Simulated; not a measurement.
# What r²SCAN and CCSD(T) cost for C6H11P

C6H11P (SMILES CC1=CP(C)CC1) has 18 atoms, and is taken here as neutral and with spin multiplicity 1. A run at the CCSD(T)/def2-SVP level (157 basis functions) took 39 s, on 4 threads of an Arm Neoverse V1.

Neighbour distances: C–P 1.83 to 1.87 Å, C–C 1.34 to 1.53 Å, C–H 1.09 to 1.11 Å. Single points, computed with an electronic-structure code. Each one ran with 4 threads of an Arm Neoverse V1.
- MP2 (def2-TZVPP, 382 functions; 11 frozen orbitals): 12 s; energy −575.60160 hartree, correlation energy −1.16472 hartree
- CCSD(T) (def2-SVP, 157 functions; 11 frozen orbitals): 39 s; energy −575.12950 hartree, correlation energy −1.06729 hartree

No ratio is drawn from the two times, since the runs differ in settings.

Another geometry was used too. Neighbour distances: C–P 1.82 to 1.87 Å, C–C 1.33 to 1.53 Å, C–H 1.08 to 1.09 Å. Single point, run with an electronic-structure code. Settings: def2-SVP (157 functions); no search from other starts. r²SCAN-D4 took 2.2 s on 4 threads of an Arm Neoverse V1. Result: energy −576.15372 hartree.

The CCSD(T)/def2-SVP run was launched with `dft run input.yaml --threads 4 --pin off --max-ram 7830MiB --events-out events.jsonl --progress --plain --runs-dir runs`.

Times are wall-clock times, each measured once on a shared host, where other jobs can slow it. The program was a development build of December 2026, and later builds may differ in speed. Unless noted, its times include a search for a lower state from other starts. The results hold for the settings shown, and need not be converged.
